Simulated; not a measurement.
Timings for C4H3ClNP: r²SCAN, CCSD(T) and more

C4H3ClNP (SMILES Clc1ccpcn1) has 10 atoms, and is taken here as neutral and with spin multiplicity 1. A run at the CCSD(T)/def2-SVP level (121 basis functions) finished in 24 s, on 2 threads of an Intel Xeon at 2.7 GHz. Every run below took under a minute.

Neighbour distances include: C–Cl 1.74 Å, C–P 1.74 to 1.75 Å, C–N 1.31 to 1.33 Å, C–C 1.38 to 1.40 Å. Single points, computed with an electronic-structure code. Each run used 2 threads of an Intel Xeon at 2.7 GHz.

Method   Basis                       Energy (hartree)  Correlation energy (hartree)  Wall time  Notes
MP2      def2-TZVPP (281 functions)  −1009.12619       −1.15492                      20 s       15 frozen orbitals
CCSD(T)  def2-SVP (121 functions)    −1008.46624       −1.00596                      24 s       15 frozen orbitals

No cost ratio is given, since the runs differ in settings.

Another geometry was used too. Neighbour distances include: C–Cl 1.73 Å, C–P 1.74 to 1.75 Å, C–N 1.31 Å, C–C 1.38 to 1.39 Å. Single point, run with an electronic-structure code. Settings: def2-SVP (121 functions); no search from other starts. r²SCAN-D4 took 4.2 s on 2 threads of an Intel Xeon at 2.7 GHz. Result: energy −1009.93844 hartree.

The CCSD(T)/def2-SVP run was launched with:
    dft run input.yaml --threads 2 --pin off --max-ram 4350MiB --events-out events.jsonl --progress --plain --runs-dir runs

Each time is the wall time of a single run on a shared host, where other jobs can slow it. The program was a development build of December 2026, and later builds may differ in speed. Unless noted, its times include a search for a lower state from other starts. Results belong to these settings; their convergence is not shown here.
